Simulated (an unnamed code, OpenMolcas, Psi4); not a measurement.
# The cost of calculations on CH5Ge

CH5Ge has 7 atoms, and is taken here as neutral and with spin multiplicity 4, which need not be its ground state. A run at the CCSDT(Q)/cc-pVDZ level (66 basis functions) needed 12 s in the unnamed code, on one NVIDIA H100 GPU and 2 threads of an AMD EPYC 7R13 (Zen 3).

Neighbour distances: Ge–C 1.96 Å, Ge–H 1.55 Å, C–H 1.09 Å. Single points, computed with the unnamed code. Settings: cc-pVDZ (66 functions); unrestricted.

| Method | Energy (hartree) | Correlation energy (hartree) | Dipole (D) | Wall time | Hardware | Notes |
| --- | --- | --- | --- | --- | --- | --- |
| PBE | −2117.36791 | – | – | 11 s | 1 thread, AMD EPYC 7R13 (Zen 3) |  |
| revPBE | −2117.57919 | – | – | 11 s | 1 thread, AMD EPYC 7R13 (Zen 3) |  |
| r²SCAN | −2117.70968 | – | 2.24 | 25 s | 1 thread, AMD EPYC 7R13 (Zen 3) | also forces |
| HF | −2115.78766 | – | – | 9.5 s | 1 thread, AMD EPYC 7R13 (Zen 3) |  |
| B3LYP | −2117.79455 | – | – | 10 s | 1 thread, AMD EPYC 7R13 (Zen 3) |  |
| PBE0 | −2117.43057 | – | 2.24 | 10 s | 1 thread, AMD EPYC 7R13 (Zen 3) | also forces |
| ωB97M-V | −2117.56720 | – | 1.51 | 31 s | 1 thread, AMD EPYC 7R13 (Zen 3) | also forces |
| B2PLYP | −2117.26223 | – | – | 19 s | 1 thread, AMD EPYC 7R13 (Zen 3) | 15 frozen orbitals |
| RPA@PBE | −2116.19629 | −0.44284 | – | 15 s | 1 thread, AMD EPYC 7R13 (Zen 3) | 15 frozen orbitals |
| CCSD(T) | −2116.05648 | −0.26882 | – | 61 s | 1 thread, AMD EPYC 7R13 (Zen 3) | 15 frozen orbitals; also forces |
| CCSDT(Q) | −2116.05832 | −0.27065 | – | 12 s | 1 × NVIDIA H100 + 2 threads, AMD EPYC 7R13 (Zen 3) | 15 frozen orbitals |

No ratio to PBE is drawn for the higher levels, because of different hardware or settings or searches for a lower state. CCSDT(Q) lies 1.84 millihartree below CCSD(T).

Neighbour distances: Ge–C 1.96 Å, Ge–H 1.55 Å, C–H 1.09 Å. Single points, computed with Psi4 1.11. Settings: def2-TZVP (109 functions); unrestricted. Each one ran with 1 thread of an Intel Xeon 6975P-C (Granite Rapids).

| Method | Energy (hartree) | Correlation energy (hartree) | Dipole (D) | Notes |
| --- | --- | --- | --- | --- |
| HF | −2115.79281 | – | 0.93 | also forces |
| ωB97X | −2117.77502 | – | 0.95 | also forces |
| MP2 | −2116.20906 | −0.41625 | – | 10 frozen orbitals |

The geometry is the same as just above. Single points, run with OpenMolcas 26.06. Settings: def2-TZVP (109 functions); unrestricted. Hardware for each run: 1 thread of an Intel Xeon 6975P-C (Granite Rapids).

| Method | Energy (hartree) | Dipole (D) |
| --- | --- | --- |
| PBE | −2117.42655 | 1.17 |
| r²SCAN | −2117.76716 | 1.54 |
| HF | −2115.82130 | 1.07 |
| B3LYP | −2117.85402 | 1.10 |

The CCSDT(Q)/cc-pVDZ run was launched with `dft run in.yaml --threads 2 --pin off --events-out ev --progress --plain --max-ram 24576MiB --backend cuda --devices 0, --max-vram 18GiB`.

Each time is the wall time of a single run on a shared host, where other jobs can slow it. Other jobs may have used the GPU too. The times of the unnamed code are those of a development build of December 2026. Unless noted, its times include a search for a lower state from other starts. The results hold for the settings shown, and need not be converged.
